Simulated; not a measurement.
How long does HSE06 take for NaAg15Cl16?

The system is a periodic cell of composition NaAg15Cl16. A run at the HSE06 level (64 atoms, 1×1×1 k mesh) finished in 22 s, on one NVIDIA GB200 GPU and 8 threads of an Arm Neoverse V2. Every run below took under a minute.

Cell: 64 atoms, edges of 10.914 Å, angles of 90°, 20.31 Å³ per atom. Single point with forces, populations and analysis of states, computed with an electronic-structure code. Settings: plane waves to 420 eV with PAW; a 1×1×1 k mesh; no spin polarisation. HSE06 took 22 s on one NVIDIA GB200 GPU and 8 threads of an Arm Neoverse V2. Result: gap 2.50 eV, largest force 0.261 eV/Å.

Starting cell: 64 atoms, edges of 10.914 Å, angles of 90°, 20.31 Å³ per atom. Its atoms' positions may differ from those above. Relaxation of the atoms and part of the cell, run with an electronic-structure code. Further output: populations. Settings: plane waves to 420 eV with PAW; a 1×1×1 shifted k mesh; no spin polarisation; symmetry off. PBEsol took 5.0 s on one NVIDIA GB200 GPU and 8 threads of an Arm Neoverse V2. Result: relaxed volume 20.31 Å³/atom, gap 1.82 eV.

The HSE06 run was launched with:
    dft run in.yaml --threads 8 --pin off --max-ram 118750MiB --runs-dir r --events-out ev --progress --plain --backend cuda --devices 0, --max-vram 170GiB

Each time is the wall time of a single run on a host shared with other jobs, which makes it rough. Other jobs may have used the GPU too. The program was a development build of December 2026, and later builds may differ in speed. Gaps are read on the k mesh, which can miss the band edges. The results hold for the settings shown, and need not be converged.
